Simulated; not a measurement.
How long does CCSD(T) take for Si2N2?

Si2N2 has 4 atoms, and is taken here as neutral and with spin multiplicity 1. A run at the CCSD(T)/def2-TZVPP level (146 basis functions) took 5.7 s, on 2 threads of an Intel Xeon 6975P-C (Granite Rapids).

Neighbour distances: Si–Si 2.76 Å, Si–N 1.75 Å. Single points, computed with an electronic-structure code. Each run used 2 threads of an Intel Xeon 6975P-C (Granite Rapids).

Method   Basis                       Energy (hartree)  Correlation energy (hartree)  HOMO–LUMO gap (eV)  Dipole (D)  Wall time  Notes
PBE0     def2-TZVPD (160 functions)  −688.10219        –                             4.91                1.13        2.1 s      also forces
CCSD(T)  def2-TZVPP (146 functions)  −687.37783        −0.64585                      –                   –           5.7 s      12 frozen orbitals

No ratio is drawn from the two times, since the runs differ in settings.

The CCSD(T)/def2-TZVPP run was launched with:
    dft run input.yaml --threads 2 --pin off --max-ram 4350MiB --events-out events.jsonl --progress --plain --runs-dir runs

Each time is the wall time of a single run on a shared host, where other jobs can slow it. The times of the program are those of a development build of December 2026. Unless noted, its times include a search for a lower state from other starts. Results belong to these settings; their convergence is not shown here.
